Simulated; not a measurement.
# What BLYP and CCSD(T) cost for CH3ClMoOS

CH3ClMoOS (SMILES [CH3][Mo](=[O])(=[S])[Cl]) has 8 atoms, and is taken here as neutral and with spin multiplicity 1. A run at the CCSD(T)/def2-TZVPP level (244 basis functions) finished in 69 s, on 4 threads of an Intel Xeon 6975P-C (Granite Rapids). Every run below took under five minutes.

Neighbour distances include: Mo–Cl 2.25 Å, Mo–S 2.10 Å, Mo–O 1.66 Å, Mo–C 2.09 Å. Single points, computed with an electronic-structure code. Settings: core potential. Each one ran with 4 threads of an Intel Xeon 6975P-C (Granite Rapids).

| Method | Basis | Energy (hartree) | Correlation energy (hartree) | HOMO–LUMO gap (eV) | Dipole (D) | Wall time | Notes |
| --- | --- | --- | --- | --- | --- | --- | --- |
| BLYP-D4 | def2-TZVPP (244 functions) | −1041.95687 | – | 2.50 | – | 1.6 s |  |
| revPBE-D4 | def2-TZVPP (244 functions) | −1041.88003 | – | 2.55 | – | 1.6 s |  |
| B97M-V | def2-TZVPP (244 functions) | −1041.73890 | – | 2.91 | – | 5.5 s |  |
| r²SCAN-D4 | def2-TZVPP (244 functions) | −1041.90739 | – | 2.82 | 2.27 | 3.1 s | also forces |
| HSE06-D4 | def2-TZVPP (244 functions) | −1041.51650 | – | 3.67 | – | 2.5 s |  |
| PBE0-D4 | def2-TZVPP (244 functions) | −1041.53746 | – | 4.44 | – | 2.3 s |  |
| r²SCAN0-D4 | def2-TZVPP (244 functions) | −1041.80004 | – | 4.63 | – | 3.6 s |  |
| PBE-QIDH | def2-TZVPP (244 functions) | −1041.29006 | – | – | – | 4.6 s | 12 frozen orbitals |
| MP2 | def2-QZVPP (425 functions) | −1040.73212 | −1.52123 | – | – | 18 s | 12 frozen orbitals |
| RPA@PBE | def2-TZVPP (244 functions) | −1041.13745 | −2.04225 | – | – | 4.2 s | 12 frozen orbitals |
| CCSD(T) | def2-TZVPP (244 functions) | −1040.61978 | −1.44318 | – | – | 69 s | 12 frozen orbitals |

With matching settings and hardware, PBE-QIDH/def2-TZVPP took about 2.8 times as long as BLYP-D4/def2-TZVPP, RPA@PBE/def2-TZVPP about 2.5 times and CCSD(T)/def2-TZVPP about 42 times. No ratio to BLYP-D4/def2-TZVPP is drawn for r²SCAN-D4/def2-TZVPP or MP2/def2-QZVPP, since the runs differ in settings.

The CCSD(T)/def2-TZVPP run was launched with `dft run in.yaml --threads 4 --pin off --events-out ev --progress --plain --max-ram 10444MiB`.

Each time is the wall time of a single run on a shared host, where other jobs can slow it. The times of the program are those of a development build of December 2026. Unless noted, its times include a search for a lower state from other starts. Results belong to these settings; their convergence is not shown here.
